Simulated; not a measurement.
# Timings for CH5FSSn: r²SCAN and PBE0

CH5FSSn (SMILES [CH3][Sn-]([F])[SH2+]) has 9 atoms, and is taken here as neutral and with spin multiplicity 3, which need not be its ground state. A run at the PBE0/def2-TZVPD level (224 basis functions) finished in 13 s, on 2 threads of an Intel Xeon Platinum 8375C (Ice Lake). Every run below took under a minute.

Neighbour distances include: Sn–S 2.89 Å, Sn–F 2.08 Å, Sn–C 2.23 Å, S–H 1.36 to 1.42 Å. Single point, run with an electronic-structure code. Settings: def2-TZVPD (224 functions); unrestricted; core potential. PBE0 took 13 s on 2 threads of an Intel Xeon Platinum 8375C (Ice Lake). Result: energy −753.17941 hartree.

Another geometry was used too. Neighbour distances include: Sn–S 2.88 Å, Sn–F 2.09 Å, Sn–C 2.28 Å, S–H 1.32 Å. Single point, run with an electronic-structure code. Settings: def2-SVP (97 functions); unrestricted; no search from other starts; core potential. r²SCAN-D4 took 2.4 s on 2 threads of an Intel Xeon Platinum 8375C (Ice Lake). Result: energy −753.11793 hartree.

The PBE0/def2-TZVPD run was launched with `dft run input.yaml --threads 2 --pin off --max-ram 4350MiB --events-out events.jsonl --progress --plain --runs-dir runs`.

Times are wall-clock times, each measured once on a shared host, where other jobs can slow it. The program was a development build of December 2026, and later builds may differ in speed. Unless noted, its times include a search for a lower state from other starts. The results hold for the settings shown, and need not be converged.
